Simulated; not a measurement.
# How long does CCSD(T) take for CH5NS2?

CH5NS2 (SMILES NCSS) has 9 atoms, and is taken here as neutral and with spin multiplicity 1. A run at the CCSD(T)/def2-TZVPP level (216 basis functions) took 82 s, on 2 threads of an Arm Neoverse V2. Every run below took under five minutes.

Neighbour distances include: S–S 2.04 Å, C–S 1.85 Å, C–N 1.42 Å, S–H 1.35 Å. Single points, run with an electronic-structure code. Each one ran with 2 threads of an Arm Neoverse V2.

| Method | Basis | Energy (hartree) | Correlation energy (hartree) | HOMO–LUMO gap (eV) | Dipole (D) | Wall time | Notes |
| --- | --- | --- | --- | --- | --- | --- | --- |
| LDA | def2-TZVPP (216 functions) | −888.75007 | – | 3.92 | – | 1.6 s |  |
| revPBE-D4 | def2-TZVPP (216 functions) | −892.17095 | – | 4.04 | – | 2.4 s |  |
| B97M-V | def2-TZVPP (216 functions) | −892.10473 | – | 4.70 | – | 11 s |  |
| r²SCAN-D4 | def2-TZVPP (216 functions) | −892.21022 | – | 4.50 | 0.90 | 6.0 s | also forces |
| CAM-B3LYP-D4 | def2-TZVPP (216 functions) | −892.29519 | – | 8.76 | – | 4.0 s |  |
| HSE06-D4 | def2-TZVPP (216 functions) | −891.91602 | – | 5.50 | – | 3.7 s |  |
| PBE0-D4 | def2-TZVPP (216 functions) | −891.93636 | – | 6.28 | – | 3.4 s |  |
| PBE-QIDH | def2-TZVPP (216 functions) | −891.74312 | – | – | – | 6.0 s | 12 frozen orbitals |
| MP2 | def2-QZVPP (404 functions) | −891.17997 | −0.80339 | – | – | 20 s | 12 frozen orbitals |
| RPA@PBE | def2-TZVPP (216 functions) | −891.53475 | −1.23617 | – | – | 5.5 s | 12 frozen orbitals |
| CCSD(T) | def2-TZVPP (216 functions) | −891.17602 | −0.82689 | – | – | 82 s | 12 frozen orbitals |

On like hardware and at like settings, PBE-QIDH/def2-TZVPP took about 3.8 times as long as LDA/def2-TZVPP, RPA@PBE/def2-TZVPP about 3.5 times and CCSD(T)/def2-TZVPP about 51 times. No ratio to LDA/def2-TZVPP is drawn for r²SCAN-D4/def2-TZVPP or MP2/def2-QZVPP, since the runs differ in settings.

The CCSD(T)/def2-TZVPP run was launched with `dft run in.yaml --threads 2 --pin off --events-out ev --progress --plain --max-ram 4352MiB`.

Each time is the wall time of a single run on a host shared with other jobs, which makes it rough. The times of the program are those of a development build of December 2026. Unless noted, its times include a search for a lower state from other starts. The results hold for the settings shown, and need not be converged.
